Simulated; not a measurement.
Timings for NiO2: PBE, r²SCAN and more

The system is a crystal of composition NiO2. A relaxation of cell and atoms at the r²SCAN level (6 atoms, 6×6×2 k mesh) finished in 97 s, on 1 thread of an Intel Xeon at 2.5 GHz (Skylake/Cascade Lake). Every run below took under five minutes.

Starting cell: 6 atoms, space group P6_3/mmc, edges of 2.912, 2.912 and 10.555 Å, angles of 90°, 90° and 120°, 12.92 Å³ per atom. Relaxations of cell and atoms, run with an electronic-structure code. Settings: a 6×6×2 k mesh.

Method  Basis        Relaxed volume (Å³/atom)  Gap (eV)  Wall time  Hardware                                                Notes
PBE     PAW, 420 eV  12.42                     1.26      31 s       1 thread, Arm Neoverse V2                               spin-polarised; also populations
PBEsol  PAW, 420 eV  12.04                     1.29      56 s       1 thread, Intel Xeon at 2.5 GHz (Skylake/Cascade Lake)  no spin polarisation
r²SCAN  PAW, 500 eV  11.50                     1.76      97 s       1 thread, Intel Xeon at 2.5 GHz (Skylake/Cascade Lake)  no spin polarisation

No ratio to PBE is drawn for r²SCAN, since the runs differ in hardware and settings. A busy host probably lengthened the run of r²SCAN.

The r²SCAN run was launched with:
    dft run input.yaml --threads 1 --pin off --max-ram 2560MiB --backend cpu --events-out ev --progress --plain --runs-dir out

Times are wall-clock times, each measured once on a host shared with other jobs, which makes it rough. The program was a development build of December 2026, and later builds may differ in speed. Gaps are read on the k mesh, which can miss the band edges. Some runs may not have reached the lowest state. The results hold for the settings shown, and need not be converged.
